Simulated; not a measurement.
Timings for C3H5BN2O3: r²SCAN, CCSD(T) and more

C3H5BN2O3 (SMILES N#CB(O)OCC(N)=O) has 14 atoms, and is taken here as neutral and with spin multiplicity 1. A run at the CCSD(T)/def2-SVP level (151 basis functions) finished in 58 s, on 4 threads of an Arm Neoverse V1. Every run below took under a minute.

Neighbour distances include: C–O 1.23 to 1.40 Å, C–N 1.16 to 1.35 Å, B–O 1.34 to 1.37 Å, C–C 1.53 Å. Single points, run with an electronic-structure code. Each one ran with 4 threads of an Arm Neoverse V1.

Method   Basis                       Energy (hartree)  Correlation energy (hartree)  Wall time  Notes
MP2      def2-TZVPP (349 functions)  −476.66686        −1.65421                      11 s       9 frozen orbitals
CCSD(T)  def2-SVP (151 functions)    −475.86860        −1.41614                      58 s       9 frozen orbitals

No cost ratio is given, since the runs differ in settings.

Another geometry was used too. Neighbour distances include: C–O 1.22 to 1.41 Å, C–N 1.15 to 1.34 Å, B–O 1.33 to 1.37 Å, C–C 1.53 Å. Single point, computed with an electronic-structure code. Settings: def2-SVP (151 functions); no search from other starts. r²SCAN-D4 took 2.5 s on 4 threads of an Arm Neoverse V1. Result: energy −476.85730 hartree.

The CCSD(T)/def2-SVP run was launched with:
    dft run input.yaml --threads 4 --pin off --max-ram 7830MiB --events-out events.jsonl --progress --plain --runs-dir runs

Each time is the wall time of a single run on a host shared with other jobs, which makes it rough. The times of the program are those of a development build of December 2026. Unless noted, its times include a search for a lower state from other starts. Results belong to these settings; their convergence is not shown here.
